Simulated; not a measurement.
# C6H10F: results and run times by method

C6H10F (SMILES CC[C+](C)C=CF) has 17 atoms, and is taken here with a charge of +1 and with spin multiplicity 1. A run at the CCSD(T)/def2-SVP level (148 basis functions) took 56 s, on 2 threads of an Intel Xeon at 2.7 GHz. Every run below took under a minute.

Neighbour distances: C–F 1.29 Å, C–C 1.37 to 1.56 Å, C–H 1.09 to 1.11 Å. Single points, computed with an electronic-structure code. Hardware for each run: 2 threads of an Intel Xeon at 2.7 GHz.

| Method | Basis | Energy (hartree) | Correlation energy (hartree) | Wall time | Notes |
| --- | --- | --- | --- | --- | --- |
| MP2 | def2-TZVPP (357 functions) | −333.53923 | −1.21981 | 19 s | 7 frozen orbitals |
| CCSD(T) | def2-SVP (148 functions) | −333.02741 | −1.09109 | 56 s | 7 frozen orbitals |

No ratio is drawn from the two times, since the runs differ in settings.

Another geometry was used too. Neighbour distances: C–F 1.30 Å, C–C 1.36 to 1.55 Å, C–H 1.08 to 1.10 Å. Single point, run with an electronic-structure code. Settings: def2-SVP (148 functions); no search from other starts. r²SCAN-D4 took 3.6 s on 2 threads of an Intel Xeon at 2.7 GHz. Result: energy −333.75657 hartree, HOMO–LUMO gap 3.69 eV.

The CCSD(T)/def2-SVP run was launched with `dft run input.yaml --threads 2 --pin off --max-ram 5220MiB --events-out events.jsonl --progress --plain --runs-dir runs`.

Each time is the wall time of a single run on a shared host, where other jobs can slow it. The times of the program are those of a development build of December 2026. Unless noted, its times include a search for a lower state from other starts. The results hold for the settings shown, and need not be converged.
